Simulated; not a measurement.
C3H8BNO at 8 levels of theory: results, times and hardware

C3H8BNO (SMILES BNCOC=C) has 14 atoms, and is taken here as neutral and with spin multiplicity 1. A run at the CCSD(T)/def2-TZVPP level (298 basis functions) needed 7.6 min, on 4 threads of an Intel Xeon Platinum 8488C (Sapphire Rapids). Every run below took under ten minutes.

Neighbour distances include: C–O 1.35 to 1.42 Å, C–N 1.42 Å, B–N 1.39 Å, C–C 1.33 Å. Single points, run with an electronic-structure code. Hardware for each run: 4 threads of an Intel Xeon Platinum 8488C (Sapphire Rapids).

Method     Basis                       Energy (hartree)  Correlation energy (hartree)  HOMO–LUMO gap (eV)  Dipole (D)  Wall time  Notes
PBE-D4     def2-TZVPP (298 functions)  −273.71698        –                             4.66                1.57        2.4 s      also forces
r²SCAN-D4  def2-TZVPP (298 functions)  −273.90204        –                             5.25                1.52        3.6 s      also forces
PBE0-D4    def2-TZVPP (298 functions)  −273.74034        –                             6.84                –           2.5 s
ωB97M-V    def2-TZVPP (298 functions)  −273.94221        –                             10.92               1.54        8.5 s      also forces
ωB97X-V    def2-TZVPP (298 functions)  −273.97749        –                             11.28               –           6.0 s
B2PLYP     def2-TZVPP (298 functions)  −273.83240        –                             –                   –           5.5 s      6 frozen orbitals
MP2        def2-QZVPP (582 functions)  −273.48911        −1.11304                      –                   –           30 s       6 frozen orbitals
CCSD(T)    def2-TZVPP (298 functions)  −273.49476        −1.13150                      –                   –           7.6 min    6 frozen orbitals

With matching settings and hardware, r²SCAN-D4/def2-TZVPP took about 1.5 times as long as PBE-D4/def2-TZVPP, and ωB97M-V/def2-TZVPP about 3.6 times. No ratio to PBE-D4/def2-TZVPP is drawn for the other higher levels, since the runs differ in settings.

The CCSD(T)/def2-TZVPP run was launched with:
    dft run in.yaml --threads 4 --pin off --events-out ev --progress --plain --max-ram 10444MiB

Each time is the wall time of a single run on a host shared with other jobs, which makes it rough. The program was a development build of December 2026, and later builds may differ in speed. Unless noted, its times include a search for a lower state from other starts. The results hold for the settings shown, and need not be converged.
